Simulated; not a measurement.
# CBLiO at 2 levels of theory: results, times and hardware

CBLiO has 4 atoms, and is taken here as neutral and with spin multiplicity 1. A run at the r²SCAN-D4/def2-SVP level (51 basis functions) needed 7.5 s, on 1 thread of an Arm Neoverse V2. Every run below took under ten seconds.

Neighbour distances: C–O 1.23 Å, B–O 1.27 Å, Li–B 1.97 Å. Single points, computed with an electronic-structure code. Each one ran with 1 thread of an Arm Neoverse V2.
- r²SCAN-D4 (def2-SVP, 51 functions; no search from other starts): 7.5 s; energy −145.29473 hartree
- HF (STO-3G, 20 functions): 0.68 s; energy −142.71352 hartree

No ratio is drawn from the two times, since the runs differ in settings.

The r²SCAN-D4/def2-SVP run was launched with `dft run input.yaml --threads 1 --pin off --max-ram 2610MiB --events-out events.jsonl --progress --plain --runs-dir runs`.

Each time is the wall time of a single run on a shared host, where other jobs can slow it. The program was a development build of December 2026, and later builds may differ in speed. Unless noted, its times include a search for a lower state from other starts. The results hold for the settings shown, and need not be converged.
